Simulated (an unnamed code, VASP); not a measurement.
# The cost of calculations on PF3

The system is a crystal of composition PF3. A run at the r²SCAN level (8 atoms, 6×6×5 k mesh) needed 24 min in VASP, with 1 MPI rank on an AMD EPYC (Zen 5).

Starting cell: 8 atoms, space group R-3c, edges of 4.853, 4.853 and 5.365 Å, angles of 116.9°, 116.9° and 60°, 11.66 Å³ per atom. Relaxation of cell and atoms, run with the unnamed code. Further output: DOS, Bader charges, populations and fields on a grid. Settings: plane waves to 420 eV with PAW; a 6×6×6 k mesh; no spin polarisation; started from an earlier run; PBE. Result: relaxed volume 15.39 Å³/atom, gap 0.04 eV.

Another cell: 8 atoms, space group R-3c, edges of 5.236, 5.236 and 5.697 Å, angles of 62.6°, 62.6° and 60°, 14.33 Å³ per atom. Single point with forces and stress, run with VASP 6.6.1. Settings: plane waves to 660 eV with PAW (F, P); a 6×6×5 k mesh; no spin polarisation; symmetry off. r²SCAN took 24 min with 1 MPI rank on an AMD EPYC (Zen 5). Result: gap 1.52 eV, pressure −10.4 GPa, largest force 0.573 eV/Å.

The forces show that the atoms are well away from equilibrium. The time of r²SCAN includes a first step with PBE, which took 6.8 min.

Each step of the r²SCAN run was launched with `mpirun -np 1 vasp_std > vasp.out`.

Each time is the wall time of a single run on a shared host, where other jobs can slow it. Gaps are read on the k mesh, which can miss the band edges. The results hold for the settings shown, and need not be converged.
